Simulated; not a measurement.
# The cost of calculations on C5H7FN

C5H7FN (SMILES CC#[N+]C=CCF) has 14 atoms, and is taken here with a charge of +1 and with spin multiplicity 1. A run at the CCSD(T)/def2-SVP level (133 basis functions) took 26 s, on 4 threads of an Arm Neoverse V1. Every run below took under a minute.

Neighbour distances: C–F 1.38 Å, C–N 1.17 to 1.38 Å, C–C 1.36 to 1.49 Å, C–H 1.10 to 1.12 Å. Single points, run with an electronic-structure code. Each one ran with 4 threads of an Arm Neoverse V1.

| Method | Basis | Energy (hartree) | Correlation energy (hartree) | HOMO–LUMO gap (eV) | Wall time | Notes |
| --- | --- | --- | --- | --- | --- | --- |
| PBE0 | def2-SVPD (199 functions) | −348.39524 | – | 5.88 | 5.1 s | also forces |
| MP2 | def2-TZVPP (315 functions) | −348.38563 | −1.23368 | – | 8.1 s | 7 frozen orbitals |
| CCSD(T) | def2-SVP (133 functions) | −347.83803 | −1.08594 | – | 26 s | 7 frozen orbitals |

No ratio to PBE0/def2-SVPD is drawn for MP2/def2-TZVPP or CCSD(T)/def2-SVP, since the runs differ in settings.

Another geometry was used too. Neighbour distances: C–F 1.36 Å, C–N 1.16 to 1.34 Å, C–C 1.34 to 1.48 Å, C–H 1.08 to 1.10 Å. Single point, run with an electronic-structure code. Settings: def2-SVP (133 functions); no search from other starts. r²SCAN-D4 took 1.8 s on 4 threads of an Arm Neoverse V1. Result: energy −348.57220 hartree.

The CCSD(T)/def2-SVP run was launched with `dft run input.yaml --threads 4 --pin off --max-ram 7830MiB --events-out events.jsonl --progress --plain --runs-dir runs`.

Times are wall-clock times, each measured once on a shared host, where other jobs can slow it. The program was a development build of December 2026, and later builds may differ in speed. Unless noted, its times include a search for a lower state from other starts. The results hold for the settings shown, and need not be converged.
